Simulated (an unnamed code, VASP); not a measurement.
# Timings for Sn32Te31: PBEsol, HSE06 and more

The system is a supercell of composition Sn32Te31 with a charge of +2 per cell. A run at the HSE06 level (63 atoms, 1×1×1 shifted k mesh) finished in 68 s in the unnamed code, on one NVIDIA H100 GPU and 11 threads of an AMD EPYC 7R13 (Zen 3).

Cell: 63 atoms, edges of 12.569 Å, angles of 90°, 31.52 Å³ per atom. Single points with forces, populations and analysis of states, run with the unnamed code. Settings: a 1×1×1 shifted k mesh; no spin polarisation; symmetry off. Each run used one NVIDIA H100 GPU and 11 threads of an AMD EPYC 7R13 (Zen 3).

| Method | Basis | Gap (eV) | Largest force (eV/Å) | Wall time |
| --- | --- | --- | --- | --- |
| r²SCAN | PAW, 500 eV | 0.24 | 0.098 | 9.2 s |
| HSE06 | PAW, 420 eV | – | 0.053 | 68 s |

No ratio is drawn from the two times, since the runs differ in settings. At one k point in this cell, the results of HSE06 may be off.

The cell is the same as above. Single point with forces and stress, run with VASP 6.6.1. Settings: plane waves to 400 eV with PAW (Sn_d, Te); a 1×1×1 shifted k mesh; no spin polarisation; symmetry off. PBEsol result: largest force 0.078 eV/Å.

The HSE06 run was launched with `dft run in.yaml --threads 11 --pin off --max-ram 161500MiB --runs-dir r --events-out ev --progress --plain --backend cuda --devices 0, --max-vram 75GiB`.

Each time is the wall time of a single run on a shared host, where other jobs can slow it. Other jobs may have used the GPU too. The times of the unnamed code are those of a development build of December 2026. Gaps lie between the cell's highest filled and lowest empty level on the k mesh. The results hold for the settings shown, and need not be converged.
